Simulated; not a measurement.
# CH3BrSiZn: results and run times by method

CH3BrSiZn (SMILES C=[SiH][Zn][Br]) has 7 atoms, and is taken here as neutral and with spin multiplicity 1. A run at the CCSD(T)/def2-SVP level (110 basis functions) took 18 s, on 2 threads of an Arm Neoverse V2. Every run below took under a minute.

Neighbour distances include: Zn–Br 2.25 Å, Zn–Si 2.33 Å, Si–C 1.72 Å, Si–H 1.49 Å. Single points, run with an electronic-structure code. Each run used 2 threads of an Arm Neoverse V2.
- PBE0 (def2-TZVPD, 215 functions; also forces): 12 s; energy −4682.27986 hartree, HOMO–LUMO gap 4.64 eV, dipole 1.59 D
- MP2 (def2-TZVPP, 227 functions; 20 frozen orbitals): 8.7 s; energy −4680.19426 hartree, correlation energy −1.38509 hartree
- CCSD(T) (def2-SVP, 110 functions; 20 frozen orbitals): 18 s; energy −4678.95991 hartree, correlation energy −0.85689 hartree

No ratio to PBE0/def2-TZVPD is drawn for MP2/def2-TZVPP or CCSD(T)/def2-SVP, since the runs differ in settings.

The CCSD(T)/def2-SVP run was launched with `dft run input.yaml --threads 2 --pin off --max-ram 4350MiB --events-out events.jsonl --progress --plain --runs-dir runs`.

Each time is the wall time of a single run on a shared host, where other jobs can slow it. The times of the program are those of a development build of December 2026. Unless noted, its times include a search for a lower state from other starts. The results hold for the settings shown, and need not be converged.
